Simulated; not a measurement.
# The cost of calculations on SnC7

The system is a crystal of composition SnC7. A relaxation of cell and atoms at the r²SCAN level (8 atoms, 4×4×4 k mesh) took 25 s, on 2 threads of an Arm Neoverse V2.

Starting cell: 8 atoms, space group P-43m, edges of 4.546 Å, angles of 90°, 11.75 Å³ per atom. Relaxation of cell and atoms, run with an electronic-structure code. Settings: plane waves to 500 eV with PAW; a 4×4×4 k mesh; no spin polarisation. r²SCAN took 25 s on 2 threads of an Arm Neoverse V2. Result: relaxed volume 8.09 Å³/atom, gap 1.61 eV.

Starting cell: 8 atoms, space group P-43m, edges of 4.539 Å, angles of 90°, 11.69 Å³ per atom. Relaxation of cell and atoms, run with an electronic-structure code. Settings: plane waves to 420 eV with PAW; a 4×4×4 k mesh; no spin polarisation. PBEsol took 10 s on 2 threads of an Arm Neoverse V2. Result: relaxed volume 7.96 Å³/atom, gap 1.32 eV.

The r²SCAN run was launched with `dft run input.yaml --threads 2 --pin off --max-ram 5120MiB --backend cpu --events-out ev --progress --plain --runs-dir out`.

Each time is the wall time of a single run on a host shared with other jobs, which makes it rough. The program was a development build of December 2026, and later builds may differ in speed. Gaps are read on the k mesh, which can miss the band edges. Results belong to these settings; their convergence is not shown here.
